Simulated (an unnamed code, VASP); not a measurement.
# Timings for SrLa2S4: PBEsol and r²SCAN

The system is a crystal of composition SrLa2S4. A relaxation of cell and atoms at the r²SCAN+rVV10 level (7 atoms, 4×6×4 k mesh) finished in 79 s in the unnamed code, on 4 threads of an Arm Neoverse V2.

Starting cell: 7 atoms, space group P2/m, edges of 7.179, 4.232 and 7.183 Å, angles of 90°, 108.4° and 90°, 29.59 Å³ per atom. Relaxation of cell and atoms, run with the unnamed code. Settings: plane waves to 500 eV with PAW; a 4×6×4 k mesh; no spin polarisation. r²SCAN+rVV10 took 79 s on 4 threads of an Arm Neoverse V2. Result: relaxed volume 30.23 Å³/atom, gap 2.04 eV.

The cell is the same as at the start above. Single point with forces and stress, run with VASP 6.6.1. Settings: plane waves to 500 eV with PAW (La, S, Sr_sv); a 4×6×4 k mesh; no spin polarisation; PBEsol with 1 MPI rank on an Intel Xeon. Result: gap 1.62 eV, pressure 0.0 GPa, largest force 0.016 eV/Å.

The r²SCAN+rVV10 run was launched with `dft run input.yaml --threads 4 --pin off --max-ram 4608MiB --backend cpu --events-out ev --progress --plain --runs-dir out`.

Each time is the wall time of a single run on a shared host, where other jobs can slow it. The times of the unnamed code are those of a development build of December 2026. Gaps are read on the k mesh, which can miss the band edges. Results belong to these settings; their convergence is not shown here.
